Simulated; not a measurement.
# How long does r²SCAN take for AlSiNH3F?

AlSiNH3F (SMILES N=[Si+][AlH2-][F]) has 7 atoms, and is taken here as neutral and with spin multiplicity 1. A run at the r²SCAN-D4/def2-SVP level (79 basis functions) needed 4.5 s, on 1 thread of an AMD EPYC (Zen 3).

Neighbour distances include: Al–Si 2.51 Å, Al–F 1.66 Å, Si–N 1.58 Å, Al–H 1.56 Å. Single points, computed with an electronic-structure code. Hardware for each run: 1 thread of an AMD EPYC (Zen 3).

| Method | Basis | Energy (hartree) | HOMO–LUMO gap (eV) | Wall time | Notes |
| --- | --- | --- | --- | --- | --- |
| r²SCAN-D4 | def2-SVP (79 functions) | −687.92245 | 3.69 | 4.5 s | no search from other starts |
| HF | STO-3G (31 functions) | −678.08375 | – | 0.45 s |  |

No ratio is drawn from the two times, since the runs differ in settings.

The r²SCAN-D4/def2-SVP run was launched with `dft run input.yaml --threads 1 --pin off --max-ram 2610MiB --events-out events.jsonl --progress --plain --runs-dir runs`.

Each time is the wall time of a single run on a shared host, where other jobs can slow it. The times of the program are those of a development build of December 2026. Unless noted, its times include a search for a lower state from other starts. Results belong to these settings; their convergence is not shown here.
